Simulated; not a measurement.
The cost of calculations on Ge3Te2O

The system is a crystal of composition Ge3Te2O. A run at the r²SCAN level (6 atoms, 12×12×12 k mesh) needed 72 s, on 1 thread of an Intel Xeon 6975P-C (Granite Rapids). Every run below took under five minutes.

Cell: 6 atoms, space group R-3m, edges of 10.220 Å, angles of 25.5°, 29.08 Å³ per atom. Single points with forces and stress, run with an electronic-structure code. Settings: a 12×12×12 k mesh; no spin polarisation. Each one ran with 1 thread of an Intel Xeon 6975P-C (Granite Rapids).

Method  Basis        Gap (eV)  Pressure (GPa)  Largest force (eV/Å)  Wall time  Notes
PBE     PAW, 420 eV  none      0.0             0.006                 2.8 min    also bands on a path, DOS, Bader charges, populations and fields on a grid
r²SCAN  PAW, 500 eV  none      −1.4            0.467                 72 s

No cost ratio is given, since the runs differ in settings.

The r²SCAN run was launched with:
    dft run input.yaml --threads 1 --pin off --max-ram 2560MiB --backend cpu --events-out ev --progress --plain --runs-dir out

Each time is the wall time of a single run on a host shared with other jobs, which makes it rough. The times of the program are those of a development build of December 2026. The results hold for the settings shown, and need not be converged.
